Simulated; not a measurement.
# Timings for CuAlS2: PBEsol, HSE06 and more

The system is a periodic cell of composition CuAlS2. A run at the HSE06 level (64 atoms, 1×1×1 shifted k mesh) finished in 8.3 min, on 7 threads of an Arm Neoverse V2.

Cell: 64 atoms, space group I-42d, edges of 10.509, 10.509 and 10.460 Å, angles of 90°, 18.05 Å³ per atom. Single points with forces, populations and analysis of states, run with an electronic-structure code. Settings: no spin polarisation.
- PBEsol (plane waves to 420 eV with PAW; 1×1×1 shifted mesh; symmetry off; also stress): 34 s on 7 threads of an Arm Neoverse V2; gap 2.48 eV, largest force 0.060 eV/Å
- r²SCAN (plane waves to 500 eV with PAW; 1×1×1 shifted mesh; symmetry off): 55 s on 7 threads of an Arm Neoverse V2; gap 2.84 eV, largest force 0.311 eV/Å
- HSE06 (plane waves to 420 eV with PAW; 1×1×1 shifted mesh; symmetry off): 8.3 min on 7 threads of an Arm Neoverse V2; gap 3.74 eV, largest force 0.536 eV/Å
- HSE06 (plane waves to 420 eV with PAW; 1×1×1 mesh): 32 s on one NVIDIA GB300 GPU and 8 threads of an Arm Neoverse V2; gap 3.09 eV, largest force 0.601 eV/Å

No ratio to PBEsol is drawn for r²SCAN, HSE06 (CPU) or HSE06 (GPU), since the runs differ in hardware or settings. The gap is 1.26 eV wider with HSE06 (CPU) than with PBEsol.

The HSE06 (CPU) run was launched with `dft run in.yaml --threads 7 --pin off --max-ram 13300MiB --runs-dir r --events-out ev --progress --plain`.

Each time is the wall time of a single run on a host shared with other jobs, which makes it rough. Other jobs may have used the GPU too. The program was a development build of December 2026, and later builds may differ in speed. Gaps are read on the k mesh, which can miss the band edges. Results belong to these settings; their convergence is not shown here.
